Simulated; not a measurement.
What HF and r²SCAN cost for C4H3BBrCl

C4H3BBrCl (SMILES ClC1=C(Br)C=CB1) has 10 atoms, and is taken here as neutral and with spin multiplicity 1. A run at the r²SCAN-D4/def2-SVP level (135 basis functions) took 2.7 s, on 2 threads of an Intel Xeon Platinum 8259CL (Cascade Lake). Every run below took under ten seconds.

Neighbour distances include: C–Br 1.87 Å, C–Cl 1.71 Å, C–C 1.34 to 1.48 Å, B–C 1.57 to 1.58 Å. Single points, run with an electronic-structure code. Hardware for each run: 2 threads of an Intel Xeon Platinum 8259CL (Cascade Lake).

Method     Basis                     Energy (hartree)  HOMO–LUMO gap (eV)  Wall time  Notes
r²SCAN-D4  def2-SVP (135 functions)  −3212.64046       1.55                2.7 s      no search from other starts
HF         STO-3G (55 functions)     −3174.92006       –                   0.56 s

No ratio is drawn from the two times, since the runs differ in settings.

The r²SCAN-D4/def2-SVP run was launched with:
    dft run input.yaml --threads 2 --pin off --max-ram 5220MiB --events-out events.jsonl --progress --plain --runs-dir runs

Each time is the wall time of a single run on a host shared with other jobs, which makes it rough. The times of the program are those of a development build of December 2026. Unless noted, its times include a search for a lower state from other starts. The results hold for the settings shown, and need not be converged.
